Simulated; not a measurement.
# What PBE and PBE0 cost for B4H4S

B4H4S has 9 atoms, and is taken here with a charge of −1 and with spin multiplicity 2. A run at the PBE0-D4/def2-TZVPD level (230 basis functions) finished in 40 s, on 4 threads of an Intel Xeon at 2.5 GHz, building on an earlier run.

Neighbour distances: B–S 1.88 Å, B–B 1.65 to 1.87 Å, B–H 1.19 to 1.20 Å. Single points, run with an electronic-structure code. Settings: def2-TZVPD (230 functions); unrestricted; no search from other starts; started from an earlier run. Each one ran with 4 threads of an Intel Xeon at 2.5 GHz.
- PBE-D4: 65 s; energy −499.71669 hartree
- r²SCAN-D4: 85 s; energy −499.94976 hartree
- PBE0-D4: 40 s; energy −499.76664 hartree

No ratio to PBE-D4 is drawn for r²SCAN-D4 or PBE0-D4, because of a start from an earlier run. The highest filled level lies above zero in at least one run, where the extra charge is then held only by the finite basis.

The PBE0-D4 run was launched with `dft run in.yaml --threads 4 --pin off --events-out ev --progress --plain --max-ram 3916MiB`.

Each time is the wall time of a single run on a shared host, where other jobs can slow it. The program was a development build of December 2026, and later builds may differ in speed. The results hold for the settings shown, and need not be converged.
